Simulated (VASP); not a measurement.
# Timings for ThAs: PBE, HSE06 and more

The system is a crystal of composition ThAs. A run at the HSE06 level (2 atoms, 6×6×6 k mesh) needed 30 min in VASP, with 1 MPI rank on an Intel Xeon.

Cell: 2 atoms, space group F-43m, edges of 4.687 Å, angles of 60°, 36.40 Å³ per atom. Single points with fields on a grid, computed with VASP 6.6.1. Settings: no spin polarisation.

| Method | Basis | k mesh | Gap (eV) | Pressure (GPa) | Wall time | Hardware |
| --- | --- | --- | --- | --- | --- | --- |
| PBE | PAW (As, Th), 500 eV | 10×10×10 | none | 0.1 | 52 s | 1 MPI rank, AMD EPYC (Zen 5) |
| r²SCAN | PAW (As, Th), 800 eV | 10×10×10 | none | −0.2 | 9.4 min | 1 MPI rank, AMD EPYC (Zen 5) |
| HSE06 | PAW (As, Th), 400 eV | 6×6×6 | none | −0.8 | 30 min | 1 MPI rank, Intel Xeon |

No ratio to PBE is drawn for r²SCAN or HSE06, since the runs differ in hardware or settings. The times of r²SCAN and HSE06 include a first step with PBE, which took 99 s and 11 s.

Each step of the HSE06 run was launched with `mpirun -np 1 vasp_std > vasp.out`.

Times are wall-clock times, each measured once on a shared host, where other jobs can slow it. Results belong to these settings; their convergence is not shown here.
